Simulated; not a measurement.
C2H5CaClSi at 2 levels of theory: results, times and hardware

C2H5CaClSi has 10 atoms, and is taken here as neutral and with spin multiplicity 1. A run at the r²SCAN-D4/def2-SVP level (113 basis functions) finished in 2.8 s, on 2 threads of an Arm Neoverse V2. Every run below took under ten seconds.

Neighbour distances include: Ca–Cl 2.76 Å, Ca–Si 2.86 Å, Si–Cl 2.09 Å, Si–C 1.90 Å. Single points, computed with an electronic-structure code. Each one ran with 2 threads of an Arm Neoverse V2.

Method     Basis                     Energy (hartree)  Wall time  Notes
r²SCAN-D4  def2-SVP (113 functions)  −1505.87673       2.8 s      no search from other starts
HF         STO-3G (46 functions)     −1487.71265       0.18 s

No ratio is drawn from the two times, since the runs differ in settings.

The r²SCAN-D4/def2-SVP run was launched with:
    dft run input.yaml --threads 2 --pin off --max-ram 4350MiB --events-out events.jsonl --progress --plain --runs-dir runs

Times are wall-clock times, each measured once on a host shared with other jobs, which makes it rough. The times of the program are those of a development build of December 2026. Unless noted, its times include a search for a lower state from other starts. The results hold for the settings shown, and need not be converged.
